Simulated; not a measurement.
How long does B3LYP take for AlGeNH5F?

AlGeNH5F (SMILES [NH2][AlH][GeH2][F]) has 9 atoms, and is taken here as neutral and with spin multiplicity 1. A geometry optimisation at the B3LYP-D4/def2-SVPD level (145 basis functions) took 2.0 min, on 1 thread of an Arm Neoverse V1. Every run below took under five minutes.

Neighbour distances at the start include: Al–Ge 2.49 Å, Ge–F 1.81 Å, Al–N 1.79 Å, Ge–H 1.56 Å. Geometry optimisations, run with an electronic-structure code. Settings: def2-SVPD (145 functions). Each run used 1 thread of an Arm Neoverse V1.

Method    Energy (hartree)  Dipole (D)  Wall time
PBE-D4    −2476.04679       2.30        54 s
B3LYP-D4  −2476.74408       2.48        2.0 min

No cost ratio is given, because of possibly different numbers of steps.

The B3LYP-D4 run was launched with:
    dft run input.yaml --threads 1 --pin off --max-ram 2560MiB --backend cpu --events-out ev --progress --plain --runs-dir out

Times are wall-clock times, each measured once on a host shared with other jobs, which makes it rough. The program was a development build of December 2026, and later builds may differ in speed. Unless noted, its times include a search for a lower state from other starts. Results belong to these settings; their convergence is not shown here.
